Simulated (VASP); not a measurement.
Timings for Mg4O3: PBE and HSE06

The system is a periodic cell of composition Mg4O3. A run at the HSE06 level (7 atoms, 1×1×1 k mesh) took 20 s in VASP, with 1 MPI rank on an Intel Xeon Platinum 8488C (Sapphire Rapids). Every run below took under a minute.

Cell: 7 atoms, edges of 4.210 Å, angles of 90°, 10.66 Å³ per atom. Single points with forces and stress, computed with VASP 6.6.1. Settings: a 1×1×1 k mesh; no spin polarisation. Each one ran with 1 MPI rank on an Intel Xeon Platinum 8488C (Sapphire Rapids).

Method  Basis                Pressure (GPa)  Largest force (eV/Å)  Wall time
PBE     PAW (Mg, O), 600 eV  18.9            0.532                 6.4 s
HSE06   PAW (Mg, O), 520 eV  13.7            0.518                 20 s

No ratio is drawn from the two times, since the runs differ in settings. The forces show that the atoms are well away from equilibrium. The time of HSE06 includes a first step with PBE, which took 4.7 s.

Each step of the HSE06 run was launched with:
    mpirun -np 1 vasp_gam > vasp.out

Each time is the wall time of a single run on a shared host, where other jobs can slow it. The 1×1×1 mesh is coarse, and a denser one would cost more. The results hold for the settings shown, and need not be converged.
